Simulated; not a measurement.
The cost of calculations on K2S

K2S has 3 atoms, and is taken here as neutral and with spin multiplicity 5, which need not be its ground state. A run at the CCSD(T)/def2-TZVPP level (108 basis functions) finished in 4.7 s, on 4 threads of an Arm Neoverse V1, building on an earlier run. Every run below took under a minute.

No bond of normal length joins K, K and S, which come within 4.03 Å. Single points, computed with an electronic-structure code. Settings: unrestricted; started from an earlier run. Each one ran with 4 threads of an Arm Neoverse V1.

Method     Basis                       Energy (hartree)  Correlation energy (hartree)  Wall time  Notes
LDA        def2-TZVP (103 functions)   −1593.07151       –                             0.75 s     no search from other starts
PBE-D4     def2-TZVP (103 functions)   −1597.32924       –                             2.1 s      no search from other starts
B97M-V     def2-TZVP (103 functions)   −1597.52501       –                             17 s       no search from other starts
r²SCAN-D4  def2-TZVP (103 functions)   −1597.82847       –                             8.0 s      no search from other starts
B3LYP-D4   def2-TZVP (103 functions)   −1597.99293       –                             3.2 s      no search from other starts
PBE0-D4    def2-TZVP (103 functions)   −1597.45914       –                             4.6 s
ωB97M-V    def2-TZVP (103 functions)   −1597.85063       –                             13 s       no search from other starts
MP2        def2-TZVP (103 functions)   −1596.24180       −0.43528                      0.75 s     15 frozen orbitals; no search from other starts
RPA@PBE    def2-TZVP (103 functions)   −1596.53202       −0.74396                      1.9 s      15 frozen orbitals; no search from other starts
CCSD(T)    def2-TZVPP (108 functions)  −1596.30005       −0.49348                      4.7 s      15 frozen orbitals; no search from other starts

No ratio to PBE-D4/def2-TZVP is drawn for the higher levels, because of different settings or a start from an earlier run.

The CCSD(T)/def2-TZVPP run was launched with:
    dft run in.yaml --threads 4 --pin off --events-out ev --progress --plain --max-ram 3916MiB

Each time is the wall time of a single run on a shared host, where other jobs can slow it. The times of the program are those of a development build of December 2026. Unless noted, its times include a search for a lower state from other starts. Results belong to these settings; their convergence is not shown here.
